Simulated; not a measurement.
# The cost of calculations on C6H5BF2

C6H5BF2 (SMILES C=C1C=CC1=CB(F)F) has 14 atoms, and is taken here as neutral and with spin multiplicity 1. A run at the CCSD(T)/def2-SVP level (151 basis functions) needed 47 s, on 4 threads of an Arm Neoverse V2.

Neighbour distances: B–F 1.33 Å, C–C 1.34 to 1.52 Å, B–C 1.54 Å, C–H 1.09 to 1.10 Å. Single points, computed with an electronic-structure code. Hardware for each run: 4 threads of an Arm Neoverse V2.
- MP2 (def2-TZVPP, 349 functions; 9 frozen orbitals): 12 s; energy −455.42391 hartree, correlation energy −1.51521 hartree
- CCSD(T) (def2-SVP, 151 functions; 9 frozen orbitals): 47 s; energy −454.68636 hartree, correlation energy −1.30824 hartree

No ratio is drawn from the two times, since the runs differ in settings.

Another geometry was used too. Neighbour distances: B–F 1.32 Å, C–C 1.32 to 1.50 Å, B–C 1.54 Å, C–H 1.07 to 1.08 Å. Single point, computed with an electronic-structure code. Settings: def2-SVP (151 functions); no search from other starts. r²SCAN-D4 took 1.8 s on 4 threads of an Arm Neoverse V2. Result: energy −455.64141 hartree.

The CCSD(T)/def2-SVP run was launched with `dft run input.yaml --threads 4 --pin off --max-ram 7830MiB --events-out events.jsonl --progress --plain --runs-dir runs`.

Each time is the wall time of a single run on a host shared with other jobs, which makes it rough. The times of the program are those of a development build of December 2026. Unless noted, its times include a search for a lower state from other starts. The results hold for the settings shown, and need not be converged.
